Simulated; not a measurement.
How long does HSE06 take for MoGa63O96?

The system is a supercell of composition MoGa63O96 with a charge of +1 per cell. A run at the HSE06 level (160 atoms, 1×1×1 shifted k mesh) took 4.3 min, on one NVIDIA GB200 GPU and 8 threads of an Arm Neoverse V2.

Cell: 160 atoms, edges of 12.277, 12.189 and 11.621 Å, angles of 90°, 103.7° and 90°, 10.56 Å³ per atom. Single point with forces, populations and analysis of states, run with an electronic-structure code. Settings: plane waves to 420 eV with PAW; a 1×1×1 shifted k mesh; spin-polarised; symmetry off. HSE06 took 4.3 min on one NVIDIA GB200 GPU and 8 threads of an Arm Neoverse V2. Result: gap 2.18 eV, largest force 0.240 eV/Å, net moment 2.00 μB.

Starting cell: 160 atoms, edges of 12.277, 12.189 and 11.621 Å, angles of 90°, 103.7° and 90°, 10.56 Å³ per atom. Its atoms' positions may differ from those above. Relaxation of the atoms, computed with an electronic-structure code. Further output: populations. Settings: plane waves to 420 eV with PAW; a 1×1×1 shifted k mesh; no spin polarisation; symmetry off. PBEsol took 14 s on one NVIDIA GB200 GPU and 8 threads of an Arm Neoverse V2. Result: gap 0.03 eV.

The HSE06 run was launched with:
    dft run in.yaml --threads 8 --pin off --max-ram 118750MiB --runs-dir r --events-out ev --progress --plain --backend cuda --devices 0, --max-vram 170GiB

Each time is the wall time of a single run on a host shared with other jobs, which makes it rough. Other jobs may have used the GPU too. The times of the program are those of a development build of December 2026. With spin, its times can include a search for a lower state. Gaps lie between the cell's highest filled and lowest empty level on the k mesh. Results belong to these settings; their convergence is not shown here.
